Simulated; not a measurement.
# How long does r²SCAN take for Mo2C?

The system is a crystal of composition Mo2C. A relaxation of cell and atoms at the r²SCAN level (3 atoms, 6×6×6 k mesh) finished in 38 s, on 1 thread of a virtual AMD Turin (Zen 5). Every run below took under five minutes.

Starting cell: 3 atoms, space group R-3m, edges of 4.979 Å, angles of 36°, 12.73 Å³ per atom. Relaxations of cell and atoms, run with an electronic-structure code. Settings: no spin polarisation.

| Method | Basis | k mesh | Relaxed volume (Å³/atom) | Gap (eV) | Wall time | Hardware |
| --- | --- | --- | --- | --- | --- | --- |
| PBE | PAW, 420 eV | 18×18×18 | 12.47 | none | 3.6 min | 1 thread, Arm Neoverse V1 |
| r²SCAN | PAW, 500 eV | 6×6×6 | 12.39 | none | 38 s | 1 thread, virtual AMD Turin (Zen 5) |

No cost ratio is given, since the runs differ in hardware and settings.

The r²SCAN run was launched with `dft run input.yaml --threads 1 --pin off --max-ram 3072MiB --backend cpu --events-out ev --progress --plain --runs-dir out`.

Each time is the wall time of a single run on a shared host, where other jobs can slow it. The program was a development build of December 2026, and later builds may differ in speed. The results hold for the settings shown, and need not be converged.
